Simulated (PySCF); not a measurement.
# Timings for C3H6O2Si: PBE, B3LYP and more

C3H6O2Si (SMILES O=C1OCC[SiH2]1) has 12 atoms, and is taken here as neutral and with spin multiplicity 1. An NMR calculation at the B3LYP/pcSseg-1 level (139 basis functions) finished in 12 s in PySCF, on 1 thread of an Arm Neoverse V1. Every run below took under a minute.

Neighbour distances include: Si–C 1.88 to 1.94 Å, C–O 1.20 to 1.43 Å, C–C 1.53 Å, Si–H 1.49 Å. NMR calculations, run with PySCF 2.14.0 (with in-house routines). Settings: pcSseg-1 (139 functions); density fitting. Each one ran with 1 thread of an Arm Neoverse V1.
- BLYP: 19 s; mean C shielding 86.9 ppm, mean H shielding 28.12 ppm, HOMO–LUMO gap 4.25 eV
- PBE: 18 s; mean C shielding 92.7 ppm, mean H shielding 27.90 ppm, HOMO–LUMO gap 4.22 eV
- B3LYP: 12 s; mean C shielding 90.8 ppm, mean H shielding 28.18 ppm, HOMO–LUMO gap 6.25 eV
- B97-2: 12 s; mean C shielding 97.5 ppm, mean H shielding 28.18 ppm, HOMO–LUMO gap 6.39 eV
- PBE0: 12 s; mean C shielding 97.1 ppm, mean H shielding 28.03 ppm, HOMO–LUMO gap 6.72 eV

With matching settings and hardware, PBE0 took about 0.67 times as long as PBE. A ratio under one can come from fewer iterations or a quieter host.

Times are wall-clock times, each measured once on a shared host, where other jobs can slow it. The results hold for the settings shown, and need not be converged.
